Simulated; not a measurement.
# Timings for GaSnHSO: r²SCAN and PBE0

GaSnHSO (SMILES [O]1[GaH-]2[S+]=[Sn]12) has 5 atoms, and is taken here as neutral and with spin multiplicity 3, which need not be its ground state. A run at the PBE0/def2-TZVPD level (205 basis functions) finished in 47 s, on 1 thread of an Arm Neoverse V1.

Neighbour distances include: Ga–Sn 2.94 Å, Sn–S 2.50 Å, Sn–O 2.02 Å, Ga–S 2.23 Å. Single point, run with an electronic-structure code. Settings: def2-TZVPD (205 functions); unrestricted; core potential. PBE0 took 47 s on 1 thread of an Arm Neoverse V1. Result: energy −2612.77669 hartree.

Another geometry was used too. Neighbour distances include: Ga–Sn 3.00 Å, Sn–S 2.44 Å, Sn–O 2.13 Å, Ga–S 2.31 Å. Single point, run with an electronic-structure code. Settings: def2-SVP (95 functions); unrestricted; no search from other starts; core potential. r²SCAN-D4 took 8.7 s on 1 thread of an Arm Neoverse V1. Result: energy −2612.76519 hartree.

The PBE0/def2-TZVPD run was launched with `dft run input.yaml --threads 1 --pin off --max-ram 2610MiB --events-out events.jsonl --progress --plain --runs-dir runs`.

Times are wall-clock times, each measured once on a shared host, where other jobs can slow it. The program was a development build of December 2026, and later builds may differ in speed. Unless noted, its times include a search for a lower state from other starts. The results hold for the settings shown, and need not be converged.
